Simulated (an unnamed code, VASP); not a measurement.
# The cost of calculations on Ca4O4

The system is a slab of composition Ca4O4. A run at the HSE06 level (8 atoms, 4×4×1 k mesh) took 8.3 s in the unnamed code, on one NVIDIA GB300 GPU and 8 threads of an Arm Neoverse V2.

Starting cell: 8 atoms, edges of 3.400, 3.400 and 21.211 Å, angles of 90°. Relaxation of the atoms, computed with VASP 6.6.1. Settings: plane waves to 520 eV with PAW (Ca_sv, O); an 8×8×1 k mesh; no spin polarisation; r²SCAN with 2 MPI ranks on an Intel Xeon 6975P-C (Granite Rapids). Result: gap 3.38 eV.

Another structure of this composition: 8 atoms, edges of 3.371, 3.371 and 20.151 Å, angles of 90°. Single point with forces, populations and analysis of states, run with the unnamed code. Settings: plane waves to 420 eV with PAW; a 4×4×1 k mesh; no spin polarisation. HSE06 took 8.3 s on one NVIDIA GB300 GPU and 8 threads of an Arm Neoverse V2. Result: gap 3.99 eV, largest force 0.118 eV/Å.

The r²SCAN run was launched with `mpirun -np 2 vasp_std > vasp.out`.

Each time is the wall time of a single run on a shared host, where other jobs can slow it. Other jobs may have used the GPU too. The unnamed code was a development build of December 2026, and later builds may differ in speed. Gaps lie between the cell's highest filled and lowest empty level on the k mesh. Results belong to these settings; their convergence is not shown here.
